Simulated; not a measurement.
# SiH2OCl2: results and run times by method

SiH2OCl2 has 6 atoms, and is taken here as neutral and with spin multiplicity 1. A geometry optimisation at the B3LYP/def2-SVP level (78 basis functions) took 36 s, on 1 thread of an Arm Neoverse V1. Every run below took under five minutes.

Neighbour distances at the start: Si–Cl 2.11 Å, Si–O 1.67 Å, Cl–H 1.34 Å, O–H 0.97 Å. No bond of normal length joins SiHOCl and HCl, which come within 2.66 Å. Geometry optimisation, run with an electronic-structure code. Settings: def2-SVP (78 functions). B3LYP took 36 s on 1 thread of an Arm Neoverse V1. Result: energy −1285.98602 hartree, dipole 3.24 D.

Neighbour distances at the start: Si–Cl 2.12 Å, Si–O 1.69 Å, Cl–H 1.34 Å, O–H 0.98 Å. No bond of normal length joins SiHOCl and HCl, which come within 2.66 Å. Geometry optimisation, computed with an electronic-structure code. Settings: def2-SVP (78 functions). BLYP-D4 took 80 s on 1 thread of an Arm Neoverse V2. Result: energy −1285.93088 hartree, dipole 2.03 D.

The B3LYP run was launched with `dft run input.yaml --threads 1 --pin off --max-ram 2048MiB --backend cpu --events-out ev --progress --plain --runs-dir out`.

Times are wall-clock times, each measured once on a host shared with other jobs, which makes it rough. The times of the program are those of a development build of December 2026. Unless noted, its times include a search for a lower state from other starts. Results belong to these settings; their convergence is not shown here.
